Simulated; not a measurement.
# C3H7Al at 2 levels of theory: results, times and hardware

C3H7Al has 11 atoms, and is taken here with a charge of +1 and with spin multiplicity 2. A run at the r²SCAN-D4/def2-SVP level (95 basis functions) took 2.1 s, on 2 threads of an Intel Xeon Platinum 8488C (Sapphire Rapids).

Neighbour distances: Al–C 2.40 Å, C–C 1.35 to 1.51 Å, Al–H 1.56 Å, C–H 1.08 to 1.10 Å. Single points, run with an electronic-structure code. Settings: unrestricted. Hardware for each run: 2 threads of an Intel Xeon Platinum 8488C (Sapphire Rapids).
- r²SCAN-D4 (def2-SVP, 95 functions; no search from other starts): 2.1 s; energy −360.33534 hartree
- HF (STO-3G, 31 functions): 0.14 s; energy −355.05621 hartree

No cost ratio is given, since the runs differ in settings. ⟨S²⟩ of the unrestricted determinant reaches 1.04, against 0.75 for a pure spin state.

The r²SCAN-D4/def2-SVP run was launched with `dft run input.yaml --threads 2 --pin off --max-ram 4350MiB --events-out events.jsonl --progress --plain --runs-dir runs`.

Each time is the wall time of a single run on a shared host, where other jobs can slow it. The times of the program are those of a development build of December 2026. Unless noted, its times include a search for a lower state from other starts. The results hold for the settings shown, and need not be converged.
